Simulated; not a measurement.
# What PBE and CCSD(T) cost for CH6Cl2Si

CH6Cl2Si has 10 atoms, and is taken here as neutral and with spin multiplicity 1. A run at the CCSD(T)/def2-TZVPP level (241 basis functions) needed 26 s, on 4 threads of an AMD EPYC 9R45 (Zen 5). Every run below took under a minute.

Neighbour distances: Si–Cl 2.07 Å, Si–C 2.11 Å, Si–H 1.48 to 1.65 Å, C–H 1.09 to 1.10 Å. The geometry comes from a search for a transition state. Single points, computed with an electronic-structure code. Each run used 4 threads of an AMD EPYC 9R45 (Zen 5).

| Method | Basis | Energy (hartree) | Correlation energy (hartree) | HOMO–LUMO gap (eV) | Wall time | Notes |
| --- | --- | --- | --- | --- | --- | --- |
| BLYP-D4 | def2-TZVPP (241 functions) | −1251.61641 | – | – | 0.80 s |  |
| PBE-D4 | def2-TZVPP (241 functions) | −1251.06780 | – | – | 0.80 s |  |
| B97M-V | def2-TZVPP (241 functions) | −1251.33766 | – | – | 2.5 s |  |
| r²SCAN-D4 | def2-TZVPP (241 functions) | −1251.53859 | – | – | 1.3 s |  |
| HF | STO-3G (38 functions) | −1235.49833 | – | – | 0.10 s |  |
| B3LYP-D4 | def2-TZVPP (241 functions) | −1251.71209 | – | – | 1.1 s |  |
| PBE0-D4 | def2-TZVPP (241 functions) | −1251.17665 | – | 7.24 | 1.2 s |  |
| ωB97M-V | def2-TZVPP (241 functions) | −1251.53842 | – | – | 2.5 s |  |
| PBE-QIDH | def2-TZVPP (241 functions) | −1250.91166 | – | – | 1.7 s | 16 frozen orbitals |
| MP2 | def2-QZVPP (447 functions) | −1250.13331 | −0.79809 | – | 6.0 s | 16 frozen orbitals |
| RPA@PBE | def2-TZVPP (241 functions) | −1250.49548 | −1.25147 | – | 1.4 s | 16 frozen orbitals |
| CCSD(T) | def2-TZVPP (241 functions) | −1250.12474 | −0.82665 | – | 26 s | 16 frozen orbitals |

With matching settings and hardware, PBE-QIDH/def2-TZVPP took about 0.68 times as long as B97M-V/def2-TZVPP, RPA@PBE/def2-TZVPP about 0.58 times and CCSD(T)/def2-TZVPP about 10 times. A ratio under one can come from fewer iterations or a quieter host. No ratio to B97M-V/def2-TZVPP is drawn for MP2/def2-QZVPP, since the runs differ in settings.

The CCSD(T)/def2-TZVPP run was launched with `dft run in.yaml --threads 4 --pin off --events-out ev --progress --plain --max-ram 9574MiB`.

Times are wall-clock times, each measured once on a shared host, where other jobs can slow it. The program was a development build of December 2026, and later builds may differ in speed. Unless noted, its times include a search for a lower state from other starts. The results hold for the settings shown, and need not be converged.
